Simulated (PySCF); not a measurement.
# How long does PBE0 take for C5H13NSi?

C5H13NSi (SMILES C=C(C)CN(C)[SiH3]) has 20 atoms, and is taken here as neutral and with spin multiplicity 1. An NMR calculation at the PBE0/pcSseg-1 level (191 basis functions) finished in 37 s in PySCF, on 1 thread of an Arm Neoverse V1.

Neighbour distances include: Si–N 1.74 Å, C–N 1.44 to 1.45 Å, C–C 1.34 to 1.51 Å, Si–H 1.49 to 1.50 Å. NMR calculations, run with PySCF 2.14.0 (with in-house routines). Settings: pcSseg-1 (191 functions); density fitting. Each one ran with 1 thread of an Arm Neoverse V1.
- KT3: 43 s; mean C shielding 108.6 ppm, mean H shielding 28.04 ppm, HOMO–LUMO gap 4.47 eV
- PBE0 (also field gradients and fields on a grid): 37 s; mean C shielding 106.0 ppm, mean H shielding 27.97 ppm, HOMO–LUMO gap 6.61 eV

No ratio is drawn from the two times, since the runs differ in settings.

Each time is the wall time of a single run on a host shared with other jobs, which makes it rough. Results belong to these settings; their convergence is not shown here.
